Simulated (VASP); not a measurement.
# What PBE and r²SCAN cost for PrB

The system is a crystal of composition PrB. A run at the r²SCAN level (2 atoms, 18×18×18 k mesh) needed 5.6 min in VASP, with 1 MPI rank on an AMD EPYC (Zen 5). Every run below took under ten minutes.

Cell: 2 atoms, space group Fm-3m, edges of 3.973 Å, angles of 60°, 22.17 Å³ per atom. Single points, run with VASP 6.6.1. Settings: an 18×18×18 k mesh; no spin polarisation. Hardware for each run: 1 MPI rank on an AMD EPYC (Zen 5).
- PBE (plane waves to 500 eV with PAW (B, Pr_3)): 63 s; no gap, pressure 0.1 GPa
- r²SCAN (plane waves to 550 eV with PAW (B, Pr_3)): 5.6 min; no gap, pressure 1.0 GPa

No ratio is drawn from the two times, since the runs differ in settings. The time of r²SCAN includes a first step with PBE, which took 62 s.

Each step of the r²SCAN run was launched with `mpirun -np 1 vasp_std > vasp.out`.

Times are wall-clock times, each measured once on a host shared with other jobs, which makes it rough. The results hold for the settings shown, and need not be converged.
